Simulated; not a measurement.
# Timings for C3H3F5O: LDA, CCSD(T) and more

C3H3F5O (SMILES OC(F)(C(F)F)C(F)F) has 12 atoms, and is taken here as neutral and with spin multiplicity 1. A run at the CCSD(T)/def2-TZVPP level (321 basis functions) took 22 s, on one NVIDIA H100 GPU and 5 threads of an AMD EPYC 7R13 (Zen 3). Every run below took under a minute.

Neighbour distances include: C–F 1.34 to 1.38 Å, C–O 1.36 Å, C–C 1.53 Å, O–H 0.97 Å. Single points, run with an electronic-structure code. Each run used one NVIDIA H100 GPU and 5 threads of an AMD EPYC 7R13 (Zen 3).

| Method | Basis | Energy (hartree) | Correlation energy (hartree) | HOMO–LUMO gap (eV) | Dipole (D) | Wall time | Notes |
| --- | --- | --- | --- | --- | --- | --- | --- |
| LDA | def2-TZVPP (321 functions) | −686.13704 | – | 7.64 | – | 12 s |  |
| BLYP-D4 | def2-TZVPP (321 functions) | −690.78785 | – | 7.70 | – | 14 s |  |
| B97M-V | def2-TZVPP (321 functions) | −690.66400 | – | 8.58 | – | 15 s |  |
| r²SCAN-D4 | def2-TZVPP (321 functions) | −690.56686 | – | 8.62 | 1.02 | 16 s | also forces |
| HSE06-D4 | def2-TZVPP (321 functions) | −690.15804 | – | 9.68 | – | 17 s |  |
| LC-ωPBE | def2-TZVPP (321 functions) | −690.48296 | – | 15.55 | – | 15 s |  |
| PBE0-D4 | def2-TZVPP (321 functions) | −690.18759 | – | 10.47 | – | 18 s |  |
| PBE-QIDH | def2-TZVPP (321 functions) | −690.09305 | – | – | – | 13 s | 9 frozen orbitals |
| MP2 | def2-QZVPP (603 functions) | −689.86647 | −2.13055 | – | – | 18 s | 9 frozen orbitals |
| RPA@PBE | def2-TZVPP (321 functions) | −690.54855 | −2.95692 | – | – | 13 s | 9 frozen orbitals |
| CCSD(T) | def2-TZVPP (321 functions) | −689.74865 | −2.04212 | – | – | 22 s | 9 frozen orbitals |

No ratio to LDA/def2-TZVPP is drawn for the higher levels, because of different settings or a GPU on a shared host. A busy host probably lengthened these runs.

The CCSD(T)/def2-TZVPP run was launched with `dft run in.yaml --threads 5 --pin off --events-out ev --progress --plain --max-ram 66560MiB --backend cuda --devices 0, --max-vram 37GiB`.

Times are wall-clock times, each measured once on a host shared with other jobs, which makes it rough. Other jobs may have used the GPU too. The program was a development build of December 2026, and later builds may differ in speed. Unless noted, its times include a search for a lower state from other starts. The results hold for the settings shown, and need not be converged.
